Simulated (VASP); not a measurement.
# Pd4Ag: results and run times by method

The system is a slab of composition Pd4Ag. A run at the r²SCAN level (5 atoms, 13×9×1 k mesh) finished in 24 min in VASP, with 1 MPI rank on a virtual AMD Turin.

Cell: 5 atoms, edges of 2.742, 2.742 and 24.955 Å, angles of 90°, 90° and 120°. Single point with forces, stress and fields on a grid, run with VASP 6.6.1. Settings: plane waves to 400 eV with PAW (Ag, Pd); a 14×14×1 k mesh; no spin polarisation. PBEsol took 2.6 min with 1 MPI rank on an AMD EPYC (Zen 5). Result: no gap, largest force 0.404 eV/Å.

Another structure of this composition: 5 atoms, edges of 2.764, 3.909 and 21.528 Å, angles of 90°. Single point with forces and stress, run with VASP 6.6.1. Settings: plane waves to 440 eV with PAW (Ag, Pd); a 13×9×1 k mesh; no spin polarisation. r²SCAN took 24 min with 1 MPI rank on a virtual AMD Turin. Result: no gap, largest force 0.406 eV/Å.

The time of r²SCAN includes a first step with PBE, which took 7.1 min. A busy host probably lengthened the run of r²SCAN.

Each step of the r²SCAN run was launched with `mpirun -np 1 vasp_std > vasp.out`.

Times are wall-clock times, each measured once on a host shared with other jobs, which makes it rough. Results belong to these settings; their convergence is not shown here.
